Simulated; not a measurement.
# In2Te4: results and run times by method

The system is a slab of composition In2Te4. A run at the r²SCAN level (6 atoms, 6×4×1 k mesh) finished in 2.8 min, on 4 threads of an Arm Neoverse V2. Every run below took under five minutes.

Cell: 6 atoms, edges of 4.474, 6.449 and 21.707 Å, angles of 90°. Single points with forces, run with an electronic-structure code. Settings: a 6×4×1 k mesh; no spin polarisation.

| Method | Basis | Gap (eV) | Largest force (eV/Å) | Wall time | Hardware | Notes |
| --- | --- | --- | --- | --- | --- | --- |
| PBE | PAW, 420 eV | none | 0.333 | 12 s | 4 threads, Arm Neoverse V1 |  |
| r²SCAN | PAW, 500 eV | none | 0.411 | 2.8 min | 4 threads, Arm Neoverse V2 | also bands on a path and band characters |

No cost ratio is given, since the runs differ in hardware and settings.

The r²SCAN run was launched with `dft run input.yaml --threads 4 --pin off --max-ram 11264MiB --backend cpu --events-out ev --progress --plain --runs-dir out`.

Times are wall-clock times, each measured once on a shared host, where other jobs can slow it. The times of the program are those of a development build of December 2026. The results hold for the settings shown, and need not be converged.
